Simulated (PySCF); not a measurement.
# The cost of calculations on P2H4

The system is P2H4 in a periodic box. A run at the G₀W₀@PBE0 level (6 atoms, 1×1×1 k mesh) took 28 s in PySCF, on 2 threads of an Intel Xeon at 2.7 GHz, building on an earlier run. Every run below took under a minute.

Cell: 6 atoms, edges of 11.000, 13.000 and 12.000 Å, angles of 90°. Single points, computed with PySCF 2.14.0. Settings: Gaussian basis pob-tzvp-rev2 (all-electron); a 1×1×1 k mesh; no spin polarisation; integrals read from an earlier run. Each run used 2 threads of an Intel Xeon at 2.7 GHz.

| Method | Gap (eV) | Correlation energy (eV/atom) | Wall time | Notes |
| --- | --- | --- | --- | --- |
| RPA@PBE | – | −2.189 | 30 s | 10 frozen bands; time includes a second solve with a finite-size correction |
| G₀W₀@PBE0 | 11.67 | – | 28 s | 10 frozen bands |

No cost ratio is given, because of a start from an earlier run. The 11.67 eV of G₀W₀@PBE0 is a quasiparticle gap; its starting point has 7.27 eV.

The G₀W₀@PBE0 run was launched with `OMP_NUM_THREADS=2 python -u run.py > log`.

Each time is the wall time of a single run on a host shared with other jobs, which makes it rough. Gaps lie between the cell's highest filled and lowest empty level on the k mesh. The results hold for the settings shown, and need not be converged.
